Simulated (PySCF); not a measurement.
How long does PBE0 take for C8H7PSe?

C8H7PSe (SMILES C#CP1(=[Se])C(C=C)=C1C=C) has 17 atoms, and is taken here as neutral and with spin multiplicity 1. An NMR calculation at the PBE0/pcSseg-1 level (236 basis functions) needed 52 s in PySCF, on 1 thread of an Intel Xeon Platinum 8375C (Ice Lake). Every run below took under a minute.

Neighbour distances: P–Se 2.08 Å, C–P 1.76 to 1.78 Å, C–C 1.21 to 1.44 Å, C–H 1.08 to 1.10 Å. NMR calculations, computed with PySCF 2.14.0 (with in-house routines). Settings: pcSseg-1 (236 functions); density fitting. Each run used 1 thread of an Intel Xeon Platinum 8375C (Ice Lake).

Method  Mean C shielding (ppm)  Mean H shielding (ppm)  HOMO–LUMO gap (eV)  Wall time  Notes
PBE0    57.8                    25.06                   4.34                52 s       continuum solvent, dichloromethane
WP04    48.7                    25.99                   2.91                46 s

No cost ratio is given, since the runs differ in settings.

Each time is the wall time of a single run on a host shared with other jobs, which makes it rough. Results belong to these settings; their convergence is not shown here.
